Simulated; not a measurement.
MgGeH: results and run times by method

MgGeH has 3 atoms, and is taken here as neutral and with spin multiplicity 2. A run at the CCSD(T)/def2-QZVPP level (182 basis functions) needed 89 s, on 1 thread of an Arm Neoverse V2. Every run below took under five minutes.

Neighbour distances: Mg–Ge 2.55 Å, Mg–H 1.70 Å. Single points, run with an electronic-structure code. Hardware for each run: 1 thread of an Arm Neoverse V2.

Method          Basis                       Energy (hartree)  Correlation energy (hartree)  Wall time  Notes
BLYP            def2-QZVPP (182 functions)  −2277.72843       –                             39 s       unrestricted
PBE             def2-QZVPP (182 functions)  −2277.21705       –                             35 s       unrestricted
B97M-V          def2-QZVPP (182 functions)  −2277.21929       –                             1.9 min    unrestricted
r²SCAN          def2-QZVPP (182 functions)  −2277.61821       –                             78 s       unrestricted
HF              def2-QZVPP (182 functions)  −2275.56000       –                             34 s       unrestricted
B3LYP           def2-QZVPP (182 functions)  −2277.72902       –                             46 s       unrestricted
PBE0            def2-QZVPP (182 functions)  −2277.28610       –                             24 s       unrestricted
ωB97M-V         def2-QZVPP (182 functions)  −2277.52277       –                             1.8 min    unrestricted
B2PLYP          def2-QZVPP (182 functions)  −2277.12602       –                             33 s       19 frozen orbitals; unrestricted
MP2             6-31G* (56 functions)       −2275.27798       −0.06857                      3.9 s      19 frozen orbitals; unrestricted; density fitting; also forces
RPA@PBE         6-31G (44 functions)        −2275.24849       −0.12082                      10 s       19 frozen orbitals; unrestricted
SC-NEVPT2(3,7)  6-31G (44 functions)        −2275.18860       –                             6.5 s      frozen core; restricted open-shell; also forces
CCSD(T)         def2-QZVPP (182 functions)  −2275.69199       −0.14809                      89 s       19 frozen orbitals; restricted open-shell
CCSDT(Q)        6-31G (44 functions)        −2275.20666       −0.06688                      7.5 s      19 frozen orbitals; restricted open-shell
full CI         6-31G (44 functions)        −2275.20669       –                             99 s       19 frozen orbitals; restricted open-shell

No ratio to PBE/def2-QZVPP is drawn for the higher levels, because of different settings or searches for a lower state. ⟨S²⟩ of the unrestricted determinant reaches 1.56, against 0.75 for a pure spin state.

The CCSD(T)/def2-QZVPP run was launched with:
    dft run in.yaml --threads 1 --pin off --events-out ev --progress --plain --max-ram 2393MiB

Each time is the wall time of a single run on a shared host, where other jobs can slow it. The times of the program are those of a development build of December 2026. Unless noted, its times include a search for a lower state from other starts. Results belong to these settings; their convergence is not shown here.
